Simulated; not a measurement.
# Timings for C11H14O3SnW: PBE, BHLYP and more

C11H14O3SnW has 30 atoms, and is taken here with a charge of +1 and with spin multiplicity 2. A run at the BHLYP-D4/def2-TZVP level (608 basis functions) took 7.5 s, on one NVIDIA H100 GPU and 2 threads of an AMD EPYC 7R13 (Zen 3), building on an earlier run. Every run below took under a minute.

Neighbour distances include: W–Sn 2.90 Å, W–C 1.98 to 2.40 Å, Sn–C 2.17 to 2.19 Å, C–O 1.17 Å. Single points, run with an electronic-structure code. Settings: def2-TZVP (608 functions); unrestricted; no search from other starts; density fitting; core potential; started from an earlier run. Each one ran with one NVIDIA H100 GPU and 2 threads of an AMD EPYC 7R13 (Zen 3).
- PBE-D4: 6.5 s; energy −934.08072 hartree
- r²SCAN-D4: 12 s; energy −934.56009 hartree
- BHLYP-D4: 7.5 s; energy −934.19606 hartree
- CAM-B3LYP-D4: 13 s; energy −934.39007 hartree
- ωB97X-V: 18 s; energy −934.52164 hartree

No ratio to PBE-D4 is drawn for the higher levels, because of a start from an earlier run.

The BHLYP-D4 run was launched with `dft run in.yaml --threads 2 --pin off --events-out ev --progress --plain --max-ram 31744MiB --backend cuda --devices 0, --max-vram 18GiB`.

Times are wall-clock times, each measured once on a shared host, where other jobs can slow it. Other jobs may have used the GPU too. The program was a development build of December 2026, and later builds may differ in speed. Results belong to these settings; their convergence is not shown here.
